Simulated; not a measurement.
# Zr4InAs3: results and run times by method

The system is a crystal of composition Zr4InAs3. A run at the r²SCAN level (8 atoms, 12×12×2 k mesh) took 89 s, on 1 thread of an Arm Neoverse V1.

Cell: 8 atoms, space group P-6m2, edges of 3.731, 3.731 and 14.584 Å, angles of 90°, 90° and 120°, 21.98 Å³ per atom. Single points with forces and stress, run with an electronic-structure code. Settings: no spin polarisation. Each one ran with 1 thread of an Arm Neoverse V1.

| Method | Basis | k mesh | Gap (eV) | Pressure (GPa) | Largest force (eV/Å) | Wall time |
| --- | --- | --- | --- | --- | --- | --- |
| PBE | PAW, 420 eV | 6×6×2 | none | 0.0 | 0.049 | 18 s |
| r²SCAN | PAW, 500 eV | 12×12×2 | none | −0.7 | 0.035 | 89 s |

No cost ratio is given, since the runs differ in settings.

The r²SCAN run was launched with `dft run input.yaml --threads 1 --pin off --max-ram 2560MiB --backend cpu --events-out ev --progress --plain --runs-dir out`.

Times are wall-clock times, each measured once on a host shared with other jobs, which makes it rough. The times of the program are those of a development build of December 2026. The results hold for the settings shown, and need not be converged.
